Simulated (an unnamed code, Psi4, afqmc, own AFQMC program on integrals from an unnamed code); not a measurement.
# The cost of calculations on HO

HO has 2 atoms, and is taken here as neutral and with spin multiplicity 2. A run at the full CI/cc-pVTZ level (44 basis functions) took 36 s in the unnamed code, on one NVIDIA H100 GPU and 5 threads of an AMD EPYC 7R13 (Zen 3).

Neighbour distances: O–H 0.98 Å. Single points, computed with the unnamed code.

| Method | Basis | Energy (hartree) | Correlation energy (hartree) | Wall time | Hardware | Notes |
| --- | --- | --- | --- | --- | --- | --- |
| BLYP | cc-pVQZ (85 functions) | −75.75913 | – | 1.3 s | 1 × NVIDIA H100 + 5 threads, AMD EPYC 7R13 (Zen 3) | unrestricted |
| PBE | cc-pVQZ (85 functions) | −75.68591 | – | 1.4 s | 1 × NVIDIA H100 + 5 threads, AMD EPYC 7R13 (Zen 3) | unrestricted |
| r²SCAN | cc-pVQZ (85 functions) | −75.73298 | – | 1.3 s | 1 × NVIDIA H100 + 5 threads, AMD EPYC 7R13 (Zen 3) | unrestricted |
| HF | cc-pVQZ (85 functions) | −75.42545 | – | 0.21 s | 1 thread, AMD EPYC 7R13 (Zen 3) | unrestricted |
| B3LYP | cc-pVQZ (85 functions) | −75.77228 | – | 1.3 s | 1 × NVIDIA H100 + 5 threads, AMD EPYC 7R13 (Zen 3) | unrestricted |
| PBE0 | cc-pVQZ (85 functions) | −75.68939 | – | 1.8 s | 1 × NVIDIA H100 + 5 threads, AMD EPYC 7R13 (Zen 3) | unrestricted |
| ωB97M-V | cc-pVQZ (85 functions) | −75.74396 | – | 1.7 s | 1 × NVIDIA H100 + 5 threads, AMD EPYC 7R13 (Zen 3) | unrestricted |
| B2PLYP | cc-pVQZ (85 functions) | −75.72666 | – | 1.3 s | 1 × NVIDIA H100 + 5 threads, AMD EPYC 7R13 (Zen 3) | 1 frozen orbital; unrestricted |
| RPA@PBE | cc-pVQZ (85 functions) | −75.78857 | −0.37161 | 1.5 s | 1 × NVIDIA H100 + 5 threads, AMD EPYC 7R13 (Zen 3) | 1 frozen orbital; unrestricted |
| CCSD(T) | cc-pVQZ (85 functions) | −75.66155 | −0.23610 | 2.6 s | 1 thread, AMD EPYC 7R13 (Zen 3) | 1 frozen orbital; unrestricted |
| CCSDT(Q) | cc-pVQZ (85 functions) | −75.66207 | −0.23662 | 3.4 s | 1 × NVIDIA H100 + 5 threads, AMD EPYC 7R13 (Zen 3) | 1 frozen orbital; unrestricted |
| CCSDTQ | cc-pVTZ (44 functions) | −75.63813 | −0.21929 | 9.0 s | 1 × NVIDIA H100 + 5 threads, AMD EPYC 7R13 (Zen 3) | 1 frozen orbital; unrestricted |
| full CI | cc-pVTZ (44 functions) | −75.63809 | – | 36 s | 1 × NVIDIA H100 + 5 threads, AMD EPYC 7R13 (Zen 3) | 1 frozen orbital; restricted open-shell |

No ratio to PBE/cc-pVQZ is drawn for the higher levels, because of different hardware or settings or searches for a lower state. CCSDT(Q)/cc-pVQZ lies 0.52 millihartree below CCSD(T)/cc-pVQZ.

Neighbour distances at the start: O–H 0.97 Å. Geometry optimisations, run with the unnamed code. Settings: aug-cc-pV(T+d)Z (69 functions); unrestricted. Each one ran with 4 threads of an Arm Neoverse N1.

| Method | Energy (hartree) | Correlation energy (hartree) | Dipole (D) | Wall time | Notes |
| --- | --- | --- | --- | --- | --- |
| PBE | −75.68258 | – | 1.60 | 2.0 s |  |
| r²SCAN | −75.72939 | – | 1.64 | 2.7 s |  |
| PBE0 | −75.68564 | – | 1.65 | 1.4 s |  |
| B2PLYP | −75.71927 | – | – | 4.2 s | 1 frozen orbital |
| MP2 | −75.62634 | −0.20468 | – | 2.0 s | 1 frozen orbital |
| CCSD | −75.63970 | −0.21809 | – | 14 s | 1 frozen orbital |

No ratio to PBE is drawn for the higher levels, because of possibly different numbers of steps.

Neighbour distances: O–H 0.97 Å. The geometry need not be a minimum. Single points, run with afqmc (an in-house AFQMC program). Settings: unrestricted; 7 correlated electrons; integrals made beforehand.

| Method | Basis | Energy (hartree) | Hardware | Notes |
| --- | --- | --- | --- | --- |
| AFQMC/HF | cc-pVDZ (19 functions) | −75.55944 | 1 × NVIDIA H100 + 2 threads, AMD EPYC 7R13 (Zen 3) | phaseless, with the HF trial state; statistical error 0.74 millihartree |
| AFQMC/HF | cc-pVTZ (44 functions) | −75.63546 | 1 thread, Arm Neoverse V1 | phaseless, with the HF trial state; statistical error 1.57 millihartree |

Neighbour distances: O–H 0.97 Å. Single points, computed with Psi4 1.11. Settings: aug-cc-pVTZ (69 functions); unrestricted. Each run used 1 thread of an Intel Xeon 6975P-C (Granite Rapids).

| Method | Energy (hartree) | Correlation energy (hartree) | Dipole (D) | Notes |
| --- | --- | --- | --- | --- |
| PBE | −75.68247 | – | 1.60 | also forces |
| r²SCAN | −75.72939 | – | 1.64 |  |
| HF | −75.42151 | – | 1.76 | also forces |
| HSE06 | −75.69319 | – | 1.65 |  |
| DSD-PBEP86 | −75.65750 | – | – | 1 frozen orbital; density fitting for correlation |
| MP2 | −75.62633 | −0.20481 | – | 1 frozen orbital |
| MP3 | −75.63789 | −0.21637 | – | 1 frozen orbital |
| CCSD(T) | −75.64559 | −0.22407 | – | 1 frozen orbital |

MP2 gives 91 % of the correlation energy of CCSD(T).

The full CI/cc-pVTZ run was launched with `dft run in.yaml --threads 5 --pin off --events-out ev --progress --plain --max-ram 130560MiB --backend cuda --devices 0, --max-vram 75GiB`.

Each time is the wall time of a single run on a shared host, where other jobs can slow it. Other jobs may have used the GPU too. The unnamed code was a development build of December 2026, and later builds may differ in speed. Unless noted, its times include a search for a lower state from other starts. The results hold for the settings shown, and need not be converged.
